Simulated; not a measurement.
# C5H4BClO: results and run times by method

C5H4BClO (SMILES O=CC1=CB(Cl)C=C1) has 12 atoms, and is taken here as neutral and with spin multiplicity 1. A run at the CCSD(T)/def2-SVP level (136 basis functions) took 73 s, on 2 threads of an Intel Xeon at 2.5 GHz (Skylake/Cascade Lake). Every run below took under five minutes.

Neighbour distances include: B–Cl 1.75 Å, C–O 1.21 Å, C–C 1.35 to 1.51 Å, B–C 1.57 to 1.59 Å. Single points, run with an electronic-structure code. Each one ran with 2 threads of an Intel Xeon at 2.5 GHz (Skylake/Cascade Lake).

| Method | Basis | Energy (hartree) | Correlation energy (hartree) | HOMO–LUMO gap (eV) | Dipole (D) | Wall time | Notes |
| --- | --- | --- | --- | --- | --- | --- | --- |
| PBE0 | def2-SVPD (202 functions) | −752.37098 | – | 3.74 | 1.59 | 18 s | also forces |
| MP2 | def2-TZVPP (315 functions) | −752.10883 | −1.27398 | – | – | 42 s | 12 frozen orbitals |
| CCSD(T) | def2-SVP (136 functions) | −751.47010 | −1.11806 | – | – | 73 s | 12 frozen orbitals |

No ratio to PBE0/def2-SVPD is drawn for MP2/def2-TZVPP or CCSD(T)/def2-SVP, since the runs differ in settings.

Another geometry was used too. Neighbour distances include: B–Cl 1.68 Å, C–O 1.21 Å, C–C 1.34 to 1.49 Å, B–C 1.57 to 1.58 Å. Single point, computed with an electronic-structure code. Settings: def2-SVP (136 functions); no search from other starts. r²SCAN-D4 took 10 s on 2 threads of an Intel Xeon at 2.5 GHz (Skylake/Cascade Lake). Result: energy −752.63888 hartree, HOMO–LUMO gap 1.90 eV.

The CCSD(T)/def2-SVP run was launched with `dft run input.yaml --threads 2 --pin off --max-ram 5220MiB --events-out events.jsonl --progress --plain --runs-dir runs`.

Times are wall-clock times, each measured once on a host shared with other jobs, which makes it rough. The times of the program are those of a development build of December 2026. Unless noted, its times include a search for a lower state from other starts. The results hold for the settings shown, and need not be converged.
